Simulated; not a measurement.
# SiOF: results and run times by method

SiOF has 3 atoms, and is taken here as neutral and with spin multiplicity 6, which need not be its ground state. A run at the CCSD(T)/def2-QZVPP level (184 basis functions) took 92 s, on 4 threads of an Arm Neoverse N1. Every run below took under five minutes.

Neighbour distances: Si–F 1.60 Å, Si–O 1.72 Å. Single points, run with an electronic-structure code. Settings: unrestricted.

| Method | Basis | Energy (hartree) | Correlation energy (hartree) | Dipole (D) | Wall time | Hardware | Notes |
| --- | --- | --- | --- | --- | --- | --- | --- |
| BLYP | cc-pVDZ (46 functions) | −464.10170 | – | – | 6.0 s | 1 thread, Arm Neoverse V1 |  |
| PBE | cc-pVDZ (46 functions) | −463.80456 | – | – | 6.5 s | 1 thread, Arm Neoverse V1 |  |
| r²SCAN | cc-pVDZ (46 functions) | −464.02687 | – | 2.64 | 14 s | 1 thread, Arm Neoverse V1 | also forces |
| HF | cc-pVDZ (46 functions) | −462.90308 | – | – | 0.78 s | 1 thread, Arm Neoverse V1 |  |
| B3LYP | cc-pVDZ (46 functions) | −464.12714 | – | – | 2.5 s | 1 thread, Arm Neoverse V1 |  |
| BHLYP | cc-pVDZ (46 functions) | −464.05337 | – | – | 2.5 s | 1 thread, Arm Neoverse V1 |  |
| PBE0 | cc-pVDZ (46 functions) | −463.82821 | – | 3.27 | 2.6 s | 1 thread, Arm Neoverse V1 | also forces |
| B2PLYP | cc-pVDZ (46 functions) | −463.85622 | – | – | 3.0 s | 1 thread, Arm Neoverse V1 | 7 frozen orbitals |
| RPA@PBE | cc-pVDZ (46 functions) | −463.44051 | −0.62871 | – | 9.5 s | 1 thread, Arm Neoverse V1 | 7 frozen orbitals |
| CCSD(T) | cc-pVDZ (46 functions) | −463.26799 | −0.36491 | – | 21 s | 1 thread, Arm Neoverse V1 | 7 frozen orbitals; also forces |
| CCSD(T) | def2-TZVPP (104 functions) | −463.49728 | −0.48712 | – | 7.0 s | 1 × NVIDIA H100 + 2 threads, AMD EPYC 7R13 (Zen 3) | 7 frozen orbitals |
| CCSD(T) | def2-QZVPP (184 functions) | −463.56258 | −0.53107 | – | 92 s | 4 threads, Arm Neoverse N1 | 7 frozen orbitals |
| CCSDT(Q) | cc-pVDZ (46 functions) | −463.26961 | −0.36653 | – | 99 s | 1 thread, Arm Neoverse V1 | 7 frozen orbitals |

No ratio to PBE/cc-pVDZ is drawn for the higher levels, because of different hardware or settings or searches for a lower state. CCSDT(Q)/cc-pVDZ lies 1.62 millihartree below CCSD(T)/cc-pVDZ.

The CCSD(T)/def2-QZVPP run was launched with `dft run in.yaml --threads 4 --pin off --events-out ev --progress --plain --max-ram 9574MiB`.

Times are wall-clock times, each measured once on a shared host, where other jobs can slow it. Other jobs may have used the GPU too. The times of the program are those of a development build of December 2026. Unless noted, its times include a search for a lower state from other starts. The results hold for the settings shown, and need not be converged.
